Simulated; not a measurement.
# Timings for MgGaSiH4: r²SCAN and PBE0

MgGaSiH4 has 7 atoms, and is taken here with a charge of −1 and with spin multiplicity 3, which need not be its ground state. A run at the PBE0/def2-TZVPD level (168 basis functions) took 8.1 s, on 2 threads of an Arm Neoverse V2.

Neighbour distances include: Ga–Si 2.48 Å, Mg–Ga 2.86 Å, Mg–Si 2.69 Å, Ga–H 1.90 Å. Single point, computed with an electronic-structure code. Settings: def2-TZVPD (168 functions); unrestricted. PBE0 took 8.1 s on 2 threads of an Arm Neoverse V2. Result: energy −2416.31335 hartree.

Another geometry was used too. Neighbour distances include: Ga–Si 2.43 Å, Mg–Ga 2.75 Å, Mg–Si 2.70 Å, Ga–H 1.82 Å. Single point, computed with an electronic-structure code. Settings: def2-SVPD (115 functions); unrestricted; no search from other starts. r²SCAN-D4 took 4.5 s on 2 threads of an Arm Neoverse V2. Result: energy −2416.32329 hartree.

The PBE0/def2-TZVPD run was launched with `dft run input.yaml --threads 2 --pin off --max-ram 4350MiB --events-out events.jsonl --progress --plain --runs-dir runs`.

Times are wall-clock times, each measured once on a host shared with other jobs, which makes it rough. The times of the program are those of a development build of December 2026. Unless noted, its times include a search for a lower state from other starts. The results hold for the settings shown, and need not be converged.
